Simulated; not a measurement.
# Timings for C3H5ClGeN2: r²SCAN, CCSD(T) and more

C3H5ClGeN2 (SMILES Clc1c[n]([GeH3])cn1) has 12 atoms, and is taken here as neutral and with spin multiplicity 1. A run at the CCSD(T)/def2-SVP level (145 basis functions) took 94 s, on 2 threads of an Intel Xeon at 2.5 GHz (Skylake/Cascade Lake). Every run below took under five minutes.

Neighbour distances include: Ge–N 1.89 Å, C–Cl 1.73 Å, C–N 1.31 to 1.39 Å, C–C 1.38 Å. Single points, computed with an electronic-structure code. Each run used 2 threads of an Intel Xeon at 2.5 GHz (Skylake/Cascade Lake).

| Method | Basis | Energy (hartree) | Correlation energy (hartree) | HOMO–LUMO gap (eV) | Dipole (D) | Wall time | Notes |
| --- | --- | --- | --- | --- | --- | --- | --- |
| PBE0 | def2-SVPD (205 functions) | −2762.80593 | – | 6.22 | 5.65 | 29 s | also forces |
| MP2 | def2-TZVPP (315 functions) | −2761.68551 | −1.32271 | – | – | 45 s | 19 frozen orbitals |
| CCSD(T) | def2-SVP (145 functions) | −2760.84509 | −1.15919 | – | – | 94 s | 19 frozen orbitals |

No ratio to PBE0/def2-SVPD is drawn for MP2/def2-TZVPP or CCSD(T)/def2-SVP, since the runs differ in settings.

Another geometry was used too. Neighbour distances include: Ge–N 1.84 Å, C–Cl 1.70 Å, C–N 1.30 to 1.37 Å, C–C 1.37 Å. Single point, computed with an electronic-structure code. Settings: def2-SVP (145 functions); no search from other starts. r²SCAN-D4 took 8.1 s on 2 threads of an Intel Xeon at 2.5 GHz (Skylake/Cascade Lake). Result: energy −2763.29399 hartree, HOMO–LUMO gap 5.13 eV.

The CCSD(T)/def2-SVP run was launched with `dft run input.yaml --threads 2 --pin off --max-ram 5220MiB --events-out events.jsonl --progress --plain --runs-dir runs`.

Times are wall-clock times, each measured once on a shared host, where other jobs can slow it. The times of the program are those of a development build of December 2026. Unless noted, its times include a search for a lower state from other starts. Results belong to these settings; their convergence is not shown here.
